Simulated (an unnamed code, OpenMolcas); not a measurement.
# Timings for Si3H7: PBE, CCSD(T) and more

Si3H7 (SMILES [SiH3][SiH][SiH3]) has 10 atoms, and is taken here as neutral and with spin multiplicity 4, which need not be its ground state. A run at the CCSD(T)/cc-pVDZ level (89 basis functions) finished in 69 s in the unnamed code, on 1 thread of an Arm Neoverse V2.

Neighbour distances: Si–Si 2.32 Å, Si–H 1.49 Å. Single points, computed with the unnamed code. Settings: cc-pVDZ (89 functions); unrestricted. Hardware for each run: 1 thread of an Arm Neoverse V2.

| Method | Energy (hartree) | Correlation energy (hartree) | Wall time | Notes |
| --- | --- | --- | --- | --- |
| PBE | −871.94381 | – | 25 s |  |
| revPBE | −872.23304 | – | 25 s |  |
| r²SCAN | −872.32202 | – | 64 s |  |
| HF | −870.59566 | – | 15 s |  |
| B3LYP | −872.46472 | – | 28 s |  |
| PBE0 | −872.03359 | – | 36 s |  |
| ωB97M-V | −872.29472 | – | 4.5 min |  |
| B2PLYP | −871.99528 | – | 28 s | 15 frozen orbitals |
| MP2 | −870.88645 | −0.29080 | 12 s | 15 frozen orbitals |
| CCSD(T) | −870.96672 | −0.37107 | 69 s | 15 frozen orbitals |

No ratio to PBE is drawn for the higher levels, because of different settings or searches for a lower state. MP2 gives 78 % of the correlation energy of CCSD(T).

The geometry is the same as above. Single points, computed with OpenMolcas 26.06. Settings: cc-pVDZ (89 functions). Each run used 1 thread of an Intel Xeon 6975P-C (Granite Rapids).

| Method | Energy (hartree) | Dipole (D) | Notes |
| --- | --- | --- | --- |
| PBE | −871.94381 | 0.11 | unrestricted |
| r²SCAN | −872.32205 | 0.09 | unrestricted |
| HF | −870.59566 | 0.10 | unrestricted |
| B3LYP | −872.46472 | 0.12 | unrestricted |
| CCSD(T) | −870.96666 | – | 15 frozen orbitals; restricted open-shell |

The CCSD(T) (unnamed code) run was launched with `dft run in.yaml --threads 1 --pin off --max-ram 3480MiB --events-out events.jsonl --progress --plain --runs-dir runs`.

Times are wall-clock times, each measured once on a shared host, where other jobs can slow it. The times of the unnamed code are those of a development build of December 2026. Unless noted, its times include a search for a lower state from other starts. The results hold for the settings shown, and need not be converged.
